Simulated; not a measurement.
# C2H10BN at 3 levels of theory: results, times and hardware

C2H10BN has 14 atoms, and is taken here as neutral and with spin multiplicity 3, which need not be its ground state. A run at the PBE0-D4/def2-TZVP level (184 basis functions) took 9.0 s, on 4 threads of an Arm Neoverse V1. Every run below took under a minute.

Neighbour distances include: C–N 1.47 Å, B–N 1.63 Å, N–H 1.02 Å, C–H 1.10 Å. Single points, computed with an electronic-structure code. Settings: def2-TZVP (184 functions); unrestricted; no search from other starts. Hardware for each run: 4 threads of an Arm Neoverse V1.
- PBE-D4 (started from an earlier run): 3.5 s; energy −161.39996 hartree
- r²SCAN-D4 (started from an earlier run): 13 s; energy −161.51801 hartree
- PBE0-D4: 9.0 s; energy −161.41775 hartree

No ratio to PBE-D4 is drawn for r²SCAN-D4 or PBE0-D4, because of different settings or a start from an earlier run.

The PBE0-D4 run was launched with `dft run in.yaml --threads 4 --pin off --events-out ev --progress --plain --max-ram 3916MiB`.

Times are wall-clock times, each measured once on a host shared with other jobs, which makes it rough. The times of the program are those of a development build of December 2026. Results belong to these settings; their convergence is not shown here.
